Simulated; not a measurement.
# What PBE and CCSD(T) cost for C3H9ClSi

C3H9ClSi (SMILES CC([SiH3])CCl) has 14 atoms, and is taken here as neutral and with spin multiplicity 1. A run at the CCSD(T)/def2-TZVPP level (303 basis functions) took 11 min, on 4 threads of an Arm Neoverse V2.

Neighbour distances include: C–Cl 1.80 Å, Si–C 1.89 Å, C–C 1.51 to 1.53 Å, Si–H 1.49 Å. Single points, computed with an electronic-structure code. Hardware for each run: 4 threads of an Arm Neoverse V2.

| Method | Basis | Energy (hartree) | Correlation energy (hartree) | HOMO–LUMO gap (eV) | Dipole (D) | Wall time | Notes |
| --- | --- | --- | --- | --- | --- | --- | --- |
| PBE-D4 | def2-TZVPP (303 functions) | −868.98963 | – | 6.25 | 1.35 | 3.0 s | also forces |
| r²SCAN-D4 | def2-TZVPP (303 functions) | −869.36234 | – | 6.87 | 1.48 | 6.0 s | also forces |
| B3LYP-D4 | def2-TZVPP (303 functions) | −869.55786 | – | 8.08 | 1.44 | 6.5 s | also forces |
| PBE0-D4 | def2-TZVPP (303 functions) | −869.08044 | – | 8.57 | – | 3.8 s |  |
| ωB97X-V | def2-TZVPP (303 functions) | −869.35048 | – | 12.97 | – | 9.5 s |  |
| B2PLYP | def2-TZVPP (303 functions) | −869.12350 | – | – | – | 7.0 s | 13 frozen orbitals |
| MP2 | def2-QZVPP (581 functions) | −868.27940 | −0.91059 | – | – | 34 s | 13 frozen orbitals |
| CCSD(T) | def2-TZVPP (303 functions) | −868.29469 | −0.95326 | – | – | 11 min | 13 frozen orbitals |

With matching settings and hardware, r²SCAN-D4/def2-TZVPP took about 2.0 times as long as PBE-D4/def2-TZVPP, and B3LYP-D4/def2-TZVPP about 2.2 times. No ratio to PBE-D4/def2-TZVPP is drawn for the other higher levels, since the runs differ in settings.

The CCSD(T)/def2-TZVPP run was launched with `dft run in.yaml --threads 4 --pin off --events-out ev --progress --plain --max-ram 10444MiB`.

Each time is the wall time of a single run on a shared host, where other jobs can slow it. The program was a development build of December 2026, and later builds may differ in speed. Unless noted, its times include a search for a lower state from other starts. Results belong to these settings; their convergence is not shown here.
